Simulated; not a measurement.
# The cost of calculations on IrNi

The system is a periodic cell of composition IrNi. A relaxation of cell and atoms at the r²SCAN level (16 atoms, 3×3×3 k mesh) finished in 3.8 min, on 4 threads of an AMD EPYC 9R45 (Zen 5).

Starting cell: 16 atoms, edges of 6.415 Å, angles of 109.5°, 12.70 Å³ per atom. Relaxations of cell and atoms, run with an electronic-structure code. Further output: populations. Settings: a 3×3×3 k mesh; spin-polarised; symmetry off.
- PBE (plane waves to 420 eV with PAW): 3.8 min on 4 threads of an Intel Xeon 6975P-C (Granite Rapids); relaxed volume 12.85 Å³/atom, no gap, net moment 2.48 μB
- r²SCAN (plane waves to 500 eV with PAW): 3.8 min on 4 threads of an AMD EPYC 9R45 (Zen 5); relaxed volume 12.58 Å³/atom, no gap, net moment 7.27 μB

No ratio is drawn from the two times, since the runs differ in hardware and settings.

The r²SCAN run was launched with `dft run input.yaml --threads 4 --pin off --max-ram 9216MiB --backend cpu --events-out ev --progress --plain --runs-dir out`.

Each time is the wall time of a single run on a shared host, where other jobs can slow it. The times of the program are those of a development build of December 2026. Some runs may not have reached the lowest state. Results belong to these settings; their convergence is not shown here.
